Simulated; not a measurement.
# The cost of calculations on NaTl

The system is a periodic cell of composition NaTl. A run at the r²SCAN level (4 atoms, 10×10×10 k mesh) finished in 53 s, on 1 thread of an AMD EPYC 7R43 (Zen 3). Every run below took under five minutes.

Cell: 4 atoms, edges of 5.437 Å, angles of 120.2°, 120.2° and 89.6°, 28.32 Å³ per atom. Single points with forces and stress, computed with an electronic-structure code. Settings: a 10×10×10 k mesh; no spin polarisation. Hardware for each run: 1 thread of an AMD EPYC 7R43 (Zen 3).

| Method | Basis | Gap (eV) | Pressure (GPa) | Wall time | Notes |
| --- | --- | --- | --- | --- | --- |
| PBE | PAW, 420 eV | none | 0.0 | 72 s | also bands on a path, DOS, Bader charges, populations and fields on a grid |
| r²SCAN | PAW, 500 eV | none | −1.5 | 53 s |  |

No cost ratio is given, since the runs differ in settings.

The r²SCAN run was launched with `dft run input.yaml --threads 1 --pin off --max-ram 2560MiB --backend cpu --events-out ev --progress --plain --runs-dir out`.

Each time is the wall time of a single run on a shared host, where other jobs can slow it. The times of the program are those of a development build of December 2026. Results belong to these settings; their convergence is not shown here.
